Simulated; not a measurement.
HfPtSi at 2 levels of theory: results, times and hardware

The system is a crystal of composition HfPtSi. A relaxation of cell and atoms at the r²SCAN level (12 atoms, 4×6×3 k mesh) took 5.6 min, on 2 threads of an Intel Xeon Platinum 8259CL (Cascade Lake), building on an earlier run. Every run below took under ten minutes.

Starting cell: 12 atoms, space group Pnma, edges of 6.545, 3.880 and 7.501 Å, angles of 90°, 15.87 Å³ per atom. Relaxation of cell and atoms, computed with an electronic-structure code. Further output: DOS, Bader charges, populations and fields on a grid. Settings: plane waves to 500 eV with PAW; a 4×6×3 k mesh; no spin polarisation; started from an earlier run. r²SCAN took 5.6 min on 2 threads of an Intel Xeon Platinum 8259CL (Cascade Lake). Result: relaxed volume 16.00 Å³/atom, no gap.

Starting cell: 12 atoms, space group Pnma, edges of 6.557, 3.884 and 7.517 Å, angles of 90°, 15.96 Å³ per atom. Relaxation of cell and atoms, computed with an electronic-structure code. Settings: plane waves to 420 eV with PAW; a 4×4×2 k mesh; no spin polarisation. PBE took 3.5 min on 1 thread of an Arm Neoverse V1. Result: relaxed volume 16.28 Å³/atom, no gap.

The r²SCAN run was launched with:
    dft run input.yaml --threads 2 --pin off --max-ram 3584MiB --backend cpu --events-out ev --progress --plain --runs-dir out

Times are wall-clock times, each measured once on a host shared with other jobs, which makes it rough. The program was a development build of December 2026, and later builds may differ in speed. Results belong to these settings; their convergence is not shown here.
